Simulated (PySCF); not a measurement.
C6H10O3 at 2 levels of theory: results, times and hardware

C6H10O3 (SMILES C=COC(=O)CCOC) has 19 atoms, and is taken here as neutral and with spin multiplicity 1. An NMR calculation at the PBE0/pcSseg-1 level (203 basis functions) needed 56 s in PySCF, on 1 thread of an Arm Neoverse N1.

Neighbour distances: C–O 1.20 to 1.39 Å, C–C 1.33 to 1.51 Å, C–H 1.09 to 1.11 Å. NMR calculations, run with PySCF 2.14.0 (with in-house routines). Settings: pcSseg-1 (203 functions); density fitting. Each one ran with 1 thread of an Arm Neoverse N1.

Method  Mean C shielding (ppm)  Mean H shielding (ppm)  HOMO–LUMO gap (eV)  Wall time  Notes
PBE     83.0                    27.22                   4.42                70 s
PBE0    87.1                    27.33                   6.95                56 s       also field gradients

No ratio is drawn from the two times, since the runs differ in settings.

Times are wall-clock times, each measured once on a host shared with other jobs, which makes it rough. Results belong to these settings; their convergence is not shown here.
